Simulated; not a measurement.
# Timings for MoCu31O16: r²SCAN and HSE06

The system is a supercell of composition MoCu31O16 with a charge of +1 per cell. A run at the HSE06 level (48 atoms, 1×1×1 shifted k mesh) took 18 s, on one NVIDIA GB200 GPU and 8 threads of an Arm Neoverse V2.

Cell: 48 atoms, edges of 8.445 Å, angles of 90°, 12.55 Å³ per atom. Single points with forces, populations and analysis of states, run with an electronic-structure code. Settings: a 1×1×1 shifted k mesh; no spin polarisation; symmetry off. Each run used one NVIDIA GB200 GPU and 8 threads of an Arm Neoverse V2.

| Method | Basis | Gap (eV) | Largest force (eV/Å) | Wall time |
| --- | --- | --- | --- | --- |
| r²SCAN | PAW, 500 eV | 0.18 | 0.185 | 3.9 s |
| HSE06 | PAW, 420 eV | 0.97 | 0.684 | 18 s |

No cost ratio is given, since the runs differ in settings. At one k point in this cell, the results of HSE06 may be off.

The HSE06 run was launched with `dft run in.yaml --threads 8 --pin off --max-ram 118750MiB --runs-dir r --events-out ev --progress --plain --backend cuda --devices 0, --max-vram 170GiB`.

Each time is the wall time of a single run on a host shared with other jobs, which makes it rough. Other jobs may have used the GPU too. The program was a development build of December 2026, and later builds may differ in speed. Gaps lie between the cell's highest filled and lowest empty level on the k mesh. The 1×1×1 mesh is coarse, and a denser one would cost more. The results hold for the settings shown, and need not be converged.
